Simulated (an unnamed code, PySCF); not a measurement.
# What CCSD(T) cost for C3H9PSi

C3H9PSi (SMILES P[SiH]1CCC1) has 14 atoms, and is taken here as neutral and with spin multiplicity 1. A run at the CCSD(T)/def2-SVP level (123 basis functions) needed 19 s in the unnamed code, on 2 threads of an Intel Xeon at 2.7 GHz.

Neighbour distances include: Si–P 2.27 Å, Si–C 1.90 to 1.91 Å, C–C 1.56 Å, P–H 1.43 Å. Single points, run with the unnamed code. Each run used 2 threads of an Intel Xeon at 2.7 GHz.
- PBE0 (def2-SVPD, 180 functions; also forces): 8.4 s; energy −749.90030 hartree, HOMO–LUMO gap 7.39 eV, dipole 1.15 D
- MP2 (def2-TZVPP, 303 functions; 13 frozen orbitals): 17 s; energy −749.35977 hartree, correlation energy −0.79667 hartree
- CCSD(T) (def2-SVP, 123 functions; 13 frozen orbitals): 19 s; energy −748.95164 hartree, correlation energy −0.73864 hartree

No ratio to PBE0/def2-SVPD is drawn for MP2/def2-TZVPP or CCSD(T)/def2-SVP, since the runs differ in settings.

Another geometry was used too. Neighbour distances include: Si–P 2.25 Å, Si–C 1.92 Å, C–C 1.54 Å, P–H 1.38 Å. NMR calculations with field gradients, run with PySCF 2.14.0 (with in-house routines). Settings: density fitting. Each run used 1 thread of an Arm Neoverse V1.
- PW91 (6-311+G(2d,p), 205 functions): mean C shielding 161.5 ppm, mean H shielding 29.58 ppm, HOMO–LUMO gap 5.33 eV
- PBE0 (pcSseg-1, 144 functions; also fields on a grid): mean C shielding 166.8 ppm, mean H shielding 29.62 ppm, HOMO–LUMO gap 7.59 eV

Neighbour distances include: Si–P 2.25 Å, Si–C 1.92 Å, C–C 1.54 Å, P–H 1.38 Å. Single point, computed with the unnamed code. Settings: def2-SVP (123 functions); no search from other starts. r²SCAN-D4 took 3.3 s on 2 threads of an Intel Xeon at 2.7 GHz. Result: energy −750.15089 hartree.

The CCSD(T)/def2-SVP run was launched with `dft run input.yaml --threads 2 --pin off --max-ram 4350MiB --events-out events.jsonl --progress --plain --runs-dir runs`.

Each time is the wall time of a single run on a shared host, where other jobs can slow it. The unnamed code was a development build of December 2026, and later builds may differ in speed. Unless noted, its times include a search for a lower state from other starts. Results belong to these settings; their convergence is not shown here.
